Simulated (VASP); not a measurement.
# K at 3 levels of theory: results, times and hardware

The system is a crystal of composition K. A relaxation of cell and atoms at the r²SCAN level (1 atom, 15×15×14 k mesh) finished in 14 min in VASP, with 1 MPI rank on an Intel Xeon.

Starting cell: 1 atom, space group P6/mmm, edges of 4.581, 4.581 and 4.280 Å, angles of 90°, 90° and 120°, 77.78 Å³ per atom. Relaxations of cell and atoms, computed with VASP 6.6.1. Settings: a 15×15×14 k mesh; no spin polarisation.

| Method | Basis | Relaxed volume (Å³/atom) | Gap (eV) | Wall time | Hardware |
| --- | --- | --- | --- | --- | --- |
| PBE | PAW (K_sv), 600 eV | 76.64 | none | 1.9 min | 1 MPI rank, Intel Xeon 6975P-C (Granite Rapids) |
| PBEsol | PAW (K_sv), 600 eV | 73.34 | none | 19 min | 1 MPI rank, Intel Xeon Platinum 8259CL (Cascade Lake) |
| r²SCAN | PAW (K_sv), 550 eV | 77.89 | none | 14 min | 1 MPI rank, Intel Xeon |

No ratio to PBE is drawn for r²SCAN, since the runs differ in hardware and settings. The time of r²SCAN includes a first relaxation with PBE, which took 2.7 min.

Each step of the r²SCAN run was launched with `mpirun -np 1 vasp_std > vasp.out`.

Each time is the wall time of a single run on a shared host, where other jobs can slow it. Results belong to these settings; their convergence is not shown here.
